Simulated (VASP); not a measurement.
# What PBE and HSE06 cost for NpI2

The system is a crystal of composition NpI2. A run at the HSE06 level (3 atoms, 4×4×4 k mesh) needed 61 min in VASP, with 4 MPI ranks on an Intel Xeon Platinum 8375C (Ice Lake).

Cell: 3 atoms, space group Fm-3m, edges of 5.644 Å, angles of 60°, 42.38 Å³ per atom. Single points with populations, run with VASP 6.6.1. Settings: spin-polarised.

| Method | Basis | k mesh | Gap (eV) | Pressure (GPa) | Net moment (μB) | Wall time | Hardware | Notes |
| --- | --- | --- | --- | --- | --- | --- | --- | --- |
| PBE+U | PAW (I, Np), 510 eV | 6×6×6 | none | −1.3 | 5.00 | 2.6 min | 1 MPI rank, AMD EPYC 9R14 (Zen 4) | U = 4 eV on Np |
| HSE06 | PAW (I, Np), 400 eV | 4×4×4 | none | −1.9 | 5.00 | 61 min | 4 MPI ranks, Intel Xeon Platinum 8375C (Ice Lake) |  |

No ratio is drawn from the two times, since the runs differ in hardware and settings. The time of HSE06 includes a first step with PBE, which took 38 s.

Each step of the HSE06 run was launched with `mpirun -np 4 vasp_std > vasp.out`.

Each time is the wall time of a single run on a shared host, where other jobs can slow it. Some runs may not have reached the lowest state. The results hold for the settings shown, and need not be converged.
